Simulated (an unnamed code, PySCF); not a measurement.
# What PBE and CCSD(T) cost for LiH2O2

LiH2O2 has 5 atoms, and is taken here with a charge of +1 and with spin multiplicity 1. A run at the CCSD(T)/def2-TZVPPD level (136 basis functions) finished in 13 s in the unnamed code, on 2 threads of an Intel Xeon Platinum 8488C (Sapphire Rapids). Every run below took under a minute.

Neighbour distances: O–O 1.43 Å, Li–O 1.93 Å, O–H 0.97 Å. Single points, run with the unnamed code. Each run used 2 threads of an Intel Xeon Platinum 8488C (Sapphire Rapids).

| Method | Basis | Energy (hartree) | Correlation energy (hartree) | Wall time | Notes |
| --- | --- | --- | --- | --- | --- |
| PBE-D4 | def2-TZVPPD (136 functions) | −158.78173 | – | 1.4 s |  |
| revPBE-D4 | def2-TZVPPD (136 functions) | −158.91742 | – | 1.3 s |  |
| B97M-V | def2-TZVPPD (136 functions) | −158.93427 | – | 6.0 s |  |
| r²SCAN-D4 | def2-TZVPPD (136 functions) | −158.87983 | – | 2.7 s |  |
| HF | STO-3G (17 functions) | −156.01809 | – | 0.10 s |  |
| B3LYP-D4 | def2-TZVPPD (136 functions) | −158.96642 | – | 1.8 s |  |
| HSE06-D4 | def2-TZVPPD (136 functions) | −158.77111 | – | 2.1 s |  |
| ωB97M-V | def2-TZVPPD (136 functions) | −158.90425 | – | 4.3 s |  |
| B2PLYP | def2-TZVPPD (136 functions) | −158.85616 | – | 3.5 s | 2 frozen orbitals |
| MP2 | def2-QZVPPD (233 functions) | −158.70752 | −0.56368 | 7.0 s | 2 frozen orbitals |
| CCSD(T) | def2-TZVPPD (136 functions) | −158.69297 | −0.55599 | 13 s | 2 frozen orbitals |

With matching settings and hardware, ωB97M-V/def2-TZVPPD took about 3.1 times as long as PBE-D4/def2-TZVPPD, B2PLYP/def2-TZVPPD about 2.5 times and CCSD(T)/def2-TZVPPD about 9.6 times. No ratio to PBE-D4/def2-TZVPPD is drawn for MP2/def2-QZVPPD, since the runs differ in settings.

Neighbour distances at the start: O–O 1.46 Å, Li–O 1.96 Å, O–H 0.99 Å. Geometry optimisations, computed with the unnamed code. Settings: def2-TZVPD (115 functions).

| Method | Energy (hartree) | Correlation energy (hartree) | Wall time | Hardware |
| --- | --- | --- | --- | --- |
| PBE0-D4 | −158.77613 | – | 27 s | 1 thread, Arm Neoverse N1 |
| MP2 | −158.65528 | −0.52327 | 18 s | 1 thread, Arm Neoverse V1 |

No cost ratio is given, since the runs differ in hardware.

Another geometry was used too. Neighbour distances: O–O 1.42 Å, Li–O 1.93 to 1.94 Å, O–H 0.98 Å. Single points, computed with PySCF 2.14.0 (with in-house routines). Settings: def2-TZVP (88 functions); density fitting. Each run used 1 thread of an AMD EPYC 9R14 (Zen 4).

| Method | Energy (hartree) | HOMO–LUMO gap (eV) |
| --- | --- | --- |
| PBE-D3(BJ) | −158.77810 | 6.32 |
| TPSS-D3(BJ) | −158.97673 | 6.72 |
| B3LYP-D3(BJ) | −158.96350 | 9.08 |

No ratio to PBE-D3(BJ) is drawn for TPSS-D3(BJ) or B3LYP-D3(BJ), because of different settings or a very short run.

The CCSD(T)/def2-TZVPPD run was launched with `dft run in.yaml --threads 2 --pin off --events-out ev --progress --plain --max-ram 5222MiB`.

Times are wall-clock times, each measured once on a host shared with other jobs, which makes it rough. The times of the unnamed code are those of a development build of December 2026. Unless noted, its times include a search for a lower state from other starts. Results belong to these settings; their convergence is not shown here.
